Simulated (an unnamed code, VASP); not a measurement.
Timings for Sr3SbN3: PBEsol and r²SCAN

The system is a crystal of composition Sr3SbN3. A relaxation of cell and atoms at the r²SCAN+rVV10 level (7 atoms, 8×8×4 k mesh) took 3.5 min in the unnamed code, on 4 threads of an Intel Xeon Platinum 8559C (Emerald Rapids).

Starting cell: 7 atoms, space group Cm, edges of 6.239, 6.239 and 6.882 Å, angles of 82.3°, 82.3° and 32.6°, 20.43 Å³ per atom. Relaxation of cell and atoms, run with the unnamed code. Settings: plane waves to 500 eV with PAW; an 8×8×4 k mesh; no spin polarisation. r²SCAN+rVV10 took 3.5 min on 4 threads of an Intel Xeon Platinum 8559C (Emerald Rapids). Result: relaxed volume 20.51 Å³/atom, gap 0.96 eV.

The cell is the same as at the start above. Single point with forces and stress, computed with VASP 6.6.1. Settings: plane waves to 600 eV with PAW (N, Sb, Sr_sv); a 6×6×4 k mesh; no spin polarisation; PBEsol. Result: gap 0.62 eV, pressure 0.5 GPa, largest force 0.197 eV/Å.

The r²SCAN+rVV10 run was launched with:
    dft run input.yaml --threads 4 --pin off --max-ram 4608MiB --backend cpu --events-out ev --progress --plain --runs-dir out

Each time is the wall time of a single run on a host shared with other jobs, which makes it rough. The times of the unnamed code are those of a development build of December 2026. Gaps are read on the k mesh, which can miss the band edges. The results hold for the settings shown, and need not be converged.
